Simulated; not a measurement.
# OI at 2 levels of theory: results, times and hardware

OI has 2 atoms, and is taken here with a charge of +1 and with spin multiplicity 1. A run at the MP2/def2-TZVPP level (81 basis functions) took 2.6 s, on 2 threads of an AMD EPYC 7R13 (Zen 3). Every run below took under ten seconds.

Neighbour distances: O–I 1.87 Å. Single point, run with an electronic-structure code. Settings: def2-TZVPP (81 functions); core potential. ωB97M-V took 1.8 s on 2 threads of an AMD EPYC 7R13 (Zen 3). Result: energy −372.42685 hartree.

Another geometry was used too. Neighbour distances: O–I 1.72 Å. The geometry need not be a minimum. Single point with forces, computed with an electronic-structure code. Settings: def2-TZVPP (81 functions); core potential. MP2 (5 frozen orbitals) took 2.6 s on 2 threads of an AMD EPYC 7R13 (Zen 3). Result: energy −371.79478 hartree, correlation energy −0.74318 hartree.

The MP2 run was launched with `dft run in.yaml --threads 2 --pin off --events-out ev --progress --plain --max-ram 32768MiB --backend cpu`.

Each time is the wall time of a single run on a host shared with other jobs, which makes it rough. The program was a development build of December 2026, and later builds may differ in speed. Unless noted, its times include a search for a lower state from other starts. The results hold for the settings shown, and need not be converged.
